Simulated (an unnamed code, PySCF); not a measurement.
# C4H3FS: results and run times by method

C4H3FS (SMILES Fc1ccsc1) has 9 atoms, and is taken here as neutral and with spin multiplicity 1. A run at the CCSD(T)/def2-QZVPP level (445 basis functions) finished in 25 s in the unnamed code, on one NVIDIA H100 GPU and 2 threads of an AMD EPYC 7R13 (Zen 3).

Neighbour distances: C–S 1.70 to 1.71 Å, C–F 1.33 Å, C–C 1.36 to 1.41 Å, C–H 1.08 Å. Single points, run with the unnamed code.

| Method | Basis | Energy (hartree) | Correlation energy (hartree) | HOMO–LUMO gap (eV) | Dipole (D) | Wall time | Hardware | Notes |
| --- | --- | --- | --- | --- | --- | --- | --- | --- |
| LDA | def2-TZVPP (239 functions) | −648.95446 | – | 4.42 | – | 2.0 s | 2 threads, AMD EPYC 7R13 (Zen 3) |  |
| BLYP-D4 | def2-TZVPP (239 functions) | −652.30828 | – | 4.40 | – | 2.7 s | 2 threads, AMD EPYC 7R13 (Zen 3) |  |
| B97M-V | def2-TZVPP (239 functions) | −652.23141 | – | 4.82 | – | 11 s | 2 threads, AMD EPYC 7R13 (Zen 3) |  |
| r²SCAN-D4 | def2-TZVPP (239 functions) | −652.20595 | – | 4.77 | 1.08 | 5.5 s | 2 threads, AMD EPYC 7R13 (Zen 3) | also forces |
| HF | ANO-RCC-VTZP (226 functions) | −651.51216 | – | – | – | 2.6 s | 2 threads, AMD EPYC 7R13 (Zen 3) | density fitting |
| HSE06-D4 | def2-TZVPP (239 functions) | −651.93020 | – | 5.62 | – | 4.2 s | 2 threads, AMD EPYC 7R13 (Zen 3) |  |
| PBE0-D4 | def2-TZVPP (239 functions) | −651.95039 | – | 6.39 | – | 3.9 s | 2 threads, AMD EPYC 7R13 (Zen 3) |  |
| r²SCANh-D4 | def2-TZVPP (239 functions) | −652.19031 | – | 5.50 | – | 6.5 s | 2 threads, AMD EPYC 7R13 (Zen 3) |  |
| PBE-QIDH | def2-TZVPP (239 functions) | −651.81634 | – | – | – | 7.5 s | 2 threads, AMD EPYC 7R13 (Zen 3) | 10 frozen orbitals |
| RPA@PBE | def2-TZVPP (239 functions) | −651.84099 | −1.63260 | – | – | 6.5 s | 2 threads, AMD EPYC 7R13 (Zen 3) | 10 frozen orbitals |
| CCSD(T) | def2-TZVPP (239 functions) | −651.39228 | −1.12140 | – | – | 4.8 s | 1 × NVIDIA H100 + 2 threads, AMD EPYC 7R13 (Zen 3) | 10 frozen orbitals |
| CCSD(T) | def2-QZVPP (445 functions) | −651.48819 | −1.19538 | – | – | 25 s | 1 × NVIDIA H100 + 2 threads, AMD EPYC 7R13 (Zen 3) | 10 frozen orbitals |

With matching settings and hardware, PBE0-D4/def2-TZVPP took about 1.4 times as long as BLYP-D4/def2-TZVPP, PBE-QIDH/def2-TZVPP about 2.8 times and RPA@PBE/def2-TZVPP about 2.4 times. No ratio to BLYP-D4/def2-TZVPP is drawn for r²SCAN-D4/def2-TZVPP, CCSD(T)/def2-TZVPP or CCSD(T)/def2-QZVPP, since the runs differ in hardware or settings.

Another geometry was used too. Neighbour distances: C–S 1.72 Å, C–F 1.33 Å, C–C 1.37 to 1.42 Å, C–H 1.09 Å. NMR calculations, computed with PySCF 2.14.0 (with in-house routines). Settings: pcSseg-2 (265 functions); density fitting. Each one ran with 1 thread of an Arm Neoverse V1.

| Method | Mean C shielding (ppm) | Mean H shielding (ppm) | HOMO–LUMO gap (eV) |
| --- | --- | --- | --- |
| B97-D | 48.8 | 24.59 | 4.37 |
| PBE0 | 47.6 | 24.25 | 6.30 |

The CCSD(T)/def2-QZVPP run was launched with `dft run in.yaml --threads 2 --pin off --events-out ev --progress --plain --max-ram 31744MiB --backend cuda --devices 0, --max-vram 18GiB`.

Times are wall-clock times, each measured once on a host shared with other jobs, which makes it rough. Other jobs may have used the GPU too. The times of the unnamed code are those of a development build of December 2026. Unless noted, its times include a search for a lower state from other starts. The results hold for the settings shown, and need not be converged.
